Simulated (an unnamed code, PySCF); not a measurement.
# C5H6O: results and run times by method

C5H6O (SMILES CCC#CC=O) has 12 atoms, and is taken here as neutral and with spin multiplicity 1. A run at the CCSD(T)/def2-SVP level (114 basis functions) finished in 20 s in the unnamed code, on 2 threads of an Arm Neoverse V1.

Neighbour distances: C–O 1.20 Å, C–C 1.21 to 1.53 Å, C–H 1.09 to 1.11 Å. NMR calculations, run with PySCF 2.14.0 (with in-house routines). Settings: pcSseg-1 (132 functions); density fitting. Each run used 1 thread of an AMD EPYC 7B13 (Zen 3).

| Method | Mean C shielding (ppm) | Mean H shielding (ppm) | HOMO–LUMO gap (eV) | Notes |
| --- | --- | --- | --- | --- |
| B97-D | 103.0 | 28.69 | 3.44 |  |
| PBE0 | 105.4 | 28.63 | 6.06 | also field gradients |

Another geometry was used too. Neighbour distances: C–O 1.22 Å, C–C 1.23 to 1.54 Å, C–H 1.11 to 1.13 Å. Single points, computed with the unnamed code. Each run used 2 threads of an Arm Neoverse V1.

| Method | Basis | Energy (hartree) | Correlation energy (hartree) | Wall time | Notes |
| --- | --- | --- | --- | --- | --- |
| MP2 | def2-TZVPP (270 functions) | −268.75274 | −1.03177 | 9.3 s | 6 frozen orbitals |
| CCSD(T) | def2-SVP (114 functions) | −268.33838 | −0.92141 | 20 s | 6 frozen orbitals |

No cost ratio is given, since the runs differ in settings.

Neighbour distances: C–O 1.20 Å, C–C 1.21 to 1.53 Å, C–H 1.09 to 1.11 Å. Single point, computed with the unnamed code. Settings: def2-SVP (114 functions); no search from other starts. r²SCAN-D4 took 2.3 s on 2 threads of an Arm Neoverse V1. Result: energy −268.92683 hartree, HOMO–LUMO gap 3.79 eV.

The CCSD(T)/def2-SVP run was launched with `dft run input.yaml --threads 2 --pin off --max-ram 5220MiB --events-out events.jsonl --progress --plain --runs-dir runs`.

Times are wall-clock times, each measured once on a host shared with other jobs, which makes it rough. The unnamed code was a development build of December 2026, and later builds may differ in speed. Unless noted, its times include a search for a lower state from other starts. The results hold for the settings shown, and need not be converged.
